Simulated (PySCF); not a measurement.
# Timings for C3H10F3GeN3: B97-D and PBE0

C3H10F3GeN3 (SMILES FN(F)F.[NH2][GeH]([NH2])[CH]1CC1) has 20 atoms, and is taken here as neutral and with spin multiplicity 1. An NMR calculation at the PBE0/pcSseg-1 level (244 basis functions) needed 2.5 min in PySCF, on 1 thread of an Arm Neoverse N1. Every run below took under five minutes.

Neighbour distances include: Ge–N 1.82 Å, Ge–C 1.98 Å, N–F 1.35 to 1.36 Å, C–C 1.49 to 1.50 Å. No bond of normal length joins C3H10GeN2 and NF3, which come within 2.51 Å. NMR calculation with field gradients, run with PySCF 2.14.0 (with in-house routines). Settings: pcSseg-1 (244 functions); density fitting. PBE0 took 2.5 min on 1 thread of an Arm Neoverse N1. Result: mean C shielding 182.6 ppm, mean H shielding 31.00 ppm, HOMO–LUMO gap 7.57 eV.

The geometry is the same as above. TDDFT calculation with polarisability, run with PySCF 2.14.0 (with in-house routines). Settings: STO-3G (73 functions); density fitting. B97-D (1 singlet) took 40 s on 1 thread of an Arm Neoverse N1. Result: lowest singlet excitation 6.35 eV, HOMO–LUMO gap 6.35 eV.

Each time is the wall time of a single run on a shared host, where other jobs can slow it. The results hold for the settings shown, and need not be converged.
